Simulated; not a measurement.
# The cost of calculations on BSiH3Cl

BSiH3Cl has 6 atoms, and is taken here with a charge of −1 and with spin multiplicity 1. A run at the CCSD(T)/def2-TZVPPD level (187 basis functions) finished in 30 s, on 2 threads of an Arm Neoverse V2.

Neighbour distances: B–Cl 1.83 Å, B–Si 1.90 Å, Si–H 1.51 Å, B–H 1.21 Å. Single points, computed with an electronic-structure code. Settings: def2-TZVPPD (187 functions). Hardware for each run: 2 threads of an Arm Neoverse V2.

| Method | Energy (hartree) | Correlation energy (hartree) | HOMO–LUMO gap (eV) | Wall time | Notes |
| --- | --- | --- | --- | --- | --- |
| PBE-D4 | −776.03971 | – | – | 1.6 s |  |
| r²SCAN-D4 | −776.34167 | – | – | 3.9 s |  |
| B3LYP-D4 | −776.47054 | – | – | 2.8 s |  |
| PBE0-D4 | −776.10818 | – | 3.79 | 2.5 s |  |
| ωB97M-V | −776.34767 | – | – | 8.5 s |  |
| CCSD(T) | −775.40880 | −0.50845 | – | 30 s | 11 frozen orbitals |

On like hardware and at like settings, r²SCAN-D4 took about 2.4 times as long as PBE-D4, ωB97M-V about 5.3 times and CCSD(T) about 18 times.

The CCSD(T) run was launched with `dft run in.yaml --threads 2 --pin off --events-out ev --progress --plain --max-ram 4352MiB`.

Each time is the wall time of a single run on a shared host, where other jobs can slow it. The times of the program are those of a development build of December 2026. Unless noted, its times include a search for a lower state from other starts. Results belong to these settings; their convergence is not shown here.
